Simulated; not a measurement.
# What r²SCAN and CCSD(T) cost for C4H6BFO

C4H6BFO (SMILES COBC#CCF) has 13 atoms, and is taken here as neutral and with spin multiplicity 1. A run at the CCSD(T)/def2-SVP level (128 basis functions) finished in 31 s, on 2 threads of an Intel Xeon at 2.7 GHz. Every run below took under a minute.

Neighbour distances include: C–F 1.37 Å, C–O 1.40 Å, B–O 1.34 Å, C–C 1.22 to 1.45 Å. Single points, computed with an electronic-structure code. Each one ran with 2 threads of an Intel Xeon at 2.7 GHz.

| Method | Basis | Energy (hartree) | Correlation energy (hartree) | Wall time | Notes |
| --- | --- | --- | --- | --- | --- |
| MP2 | def2-TZVPP (301 functions) | −355.28819 | −1.21264 | 11 s | 7 frozen orbitals |
| CCSD(T) | def2-SVP (128 functions) | −354.70989 | −1.05090 | 31 s | 7 frozen orbitals |

No cost ratio is given, since the runs differ in settings.

Another geometry was used too. Neighbour distances include: C–F 1.38 Å, C–O 1.40 Å, B–O 1.33 Å, C–C 1.21 to 1.45 Å. Single point, run with an electronic-structure code. Settings: def2-SVP (128 functions); no search from other starts. r²SCAN-D4 took 2.0 s on 2 threads of an Intel Xeon at 2.7 GHz. Result: energy −355.45415 hartree.

The CCSD(T)/def2-SVP run was launched with `dft run input.yaml --threads 2 --pin off --max-ram 4350MiB --events-out events.jsonl --progress --plain --runs-dir runs`.

Each time is the wall time of a single run on a shared host, where other jobs can slow it. The times of the program are those of a development build of December 2026. Unless noted, its times include a search for a lower state from other starts. The results hold for the settings shown, and need not be converged.
